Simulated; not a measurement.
# What PBE and CCSD(T) cost for MgSiH5O

MgSiH5O has 8 atoms, and is taken here with a charge of +1 and with spin multiplicity 1. A run at the CCSD(T)/def2-TZVPP level (175 basis functions) needed 33 s, on 2 threads of an Arm Neoverse V2.

Neighbour distances include: Mg–Si 2.73 Å, Mg–O 1.71 Å, Si–H 1.47 to 1.53 Å, Mg–H 2.08 Å. Single points, computed with an electronic-structure code. Settings: def2-TZVPP (175 functions). Hardware for each run: 2 threads of an Arm Neoverse V2.

| Method | Energy (hartree) | Correlation energy (hartree) | HOMO–LUMO gap (eV) | Wall time | Notes |
| --- | --- | --- | --- | --- | --- |
| PBE-D4 | −567.24110 | – | – | 1.4 s |  |
| r²SCAN-D4 | −567.51501 | – | – | 2.8 s |  |
| B3LYP-D4 | −567.66085 | – | – | 1.9 s |  |
| PBE0-D4 | −567.29280 | – | 5.46 | 1.9 s |  |
| ωB97M-V | −567.53490 | – | – | 7.0 s |  |
| CCSD(T) | −566.77308 | −0.62328 | – | 33 s | 7 frozen orbitals |

At the same numerical settings on the same kind of machine, r²SCAN-D4 took about 1.9 times as long as PBE-D4, ωB97M-V about 4.8 times and CCSD(T) about 22 times.

The CCSD(T) run was launched with `dft run in.yaml --threads 2 --pin off --events-out ev --progress --plain --max-ram 4352MiB`.

Each time is the wall time of a single run on a host shared with other jobs, which makes it rough. The program was a development build of December 2026, and later builds may differ in speed. Unless noted, its times include a search for a lower state from other starts. The results hold for the settings shown, and need not be converged.
